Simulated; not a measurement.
# Na2IBr: results and run times by method

The system is a periodic cell of composition Na2IBr. A run at the HSE06 level (64 atoms, 1×1×1 k mesh) needed 23 s, on one NVIDIA GB200 GPU and 8 threads of an Arm Neoverse V2. Every run below took under a minute.

Cell: 64 atoms, space group P1, edges of 12.352 Å, angles of 90°, 29.44 Å³ per atom. Single point with forces, populations and analysis of states, computed with an electronic-structure code. Settings: plane waves to 420 eV with PAW; a 1×1×1 k mesh; no spin polarisation. HSE06 took 23 s on one NVIDIA GB200 GPU and 8 threads of an Arm Neoverse V2. Result: gap 4.65 eV, largest force 0.021 eV/Å.

Starting cell: 64 atoms, space group P1, edges of 12.327 Å, angles of 90°, 29.27 Å³ per atom. Relaxation of the atoms and part of the cell, computed with an electronic-structure code. Further output: populations. Settings: plane waves to 420 eV with PAW; a 1×1×1 shifted k mesh; no spin polarisation; symmetry off. PBEsol took 5.9 s on one NVIDIA GB200 GPU and 8 threads of an Arm Neoverse V2. Result: relaxed volume 29.44 Å³/atom, gap 4.01 eV.

The HSE06 run was launched with `dft run in.yaml --threads 8 --pin off --max-ram 118750MiB --runs-dir r --events-out ev --progress --plain --backend cuda --devices 0, --max-vram 170GiB`.

Each time is the wall time of a single run on a shared host, where other jobs can slow it. Other jobs may have used the GPU too. The program was a development build of December 2026, and later builds may differ in speed. Gaps are read on the k mesh, which can miss the band edges. Results belong to these settings; their convergence is not shown here.
